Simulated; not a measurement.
# How long does r²SCAN take for GePNH3F?

GePNH3F (SMILES [NH2][Ge]#[PH]F) has 7 atoms, and is taken here as neutral and with spin multiplicity 1. A run at the r²SCAN-D4/def2-SVP level (93 basis functions) needed 0.95 s, on 2 threads of an Intel Xeon 6975P-C (Granite Rapids).

Neighbour distances include: Ge–P 2.40 Å, Ge–N 1.80 Å, P–F 1.66 Å, P–H 1.41 Å. Single points, run with an electronic-structure code. Each run used 2 threads of an Intel Xeon 6975P-C (Granite Rapids).

| Method | Basis | Energy (hartree) | HOMO–LUMO gap (eV) | Wall time | Notes |
| --- | --- | --- | --- | --- | --- |
| r²SCAN-D4 | def2-SVP (93 functions) | −2574.17708 | 2.80 | 0.95 s | no search from other starts |
| HF | STO-3G (40 functions) | −2542.16911 | – | 0.14 s |  |

No ratio is drawn from the two times, since the runs differ in settings.

The r²SCAN-D4/def2-SVP run was launched with `dft run input.yaml --threads 2 --pin off --max-ram 4350MiB --events-out events.jsonl --progress --plain --runs-dir runs`.

Each time is the wall time of a single run on a shared host, where other jobs can slow it. The times of the program are those of a development build of December 2026. Unless noted, its times include a search for a lower state from other starts. Results belong to these settings; their convergence is not shown here.
